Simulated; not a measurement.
# AlSnPH3F: results and run times by method

AlSnPH3F has 7 atoms, and is taken here as neutral and with spin multiplicity 1. A run at the r²SCAN-D4/def2-SVP level (91 basis functions) needed 3.6 s, on 1 thread of an Arm Neoverse V1. Every run below took under ten seconds.

Neighbour distances include: Sn–P 2.40 Å, Al–P 2.63 Å, Al–F 1.70 Å, P–H 1.43 Å. Single points, computed with an electronic-structure code. Hardware for each run: 1 thread of an Arm Neoverse V1.

| Method | Basis | Energy (hartree) | HOMO–LUMO gap (eV) | Wall time | Notes |
| --- | --- | --- | --- | --- | --- |
| r²SCAN-D4 | def2-SVP (91 functions) | −899.50939 | 1.93 | 3.6 s | no search from other starts; core potential |
| HF | STO-3G (53 functions) | −6638.96592 | – | 0.78 s |  |

No cost ratio is given, since the runs differ in settings.

The r²SCAN-D4/def2-SVP run was launched with `dft run input.yaml --threads 1 --pin off --max-ram 2610MiB --events-out events.jsonl --progress --plain --runs-dir runs`.

Each time is the wall time of a single run on a shared host, where other jobs can slow it. The times of the program are those of a development build of December 2026. Unless noted, its times include a search for a lower state from other starts. Results belong to these settings; their convergence is not shown here.
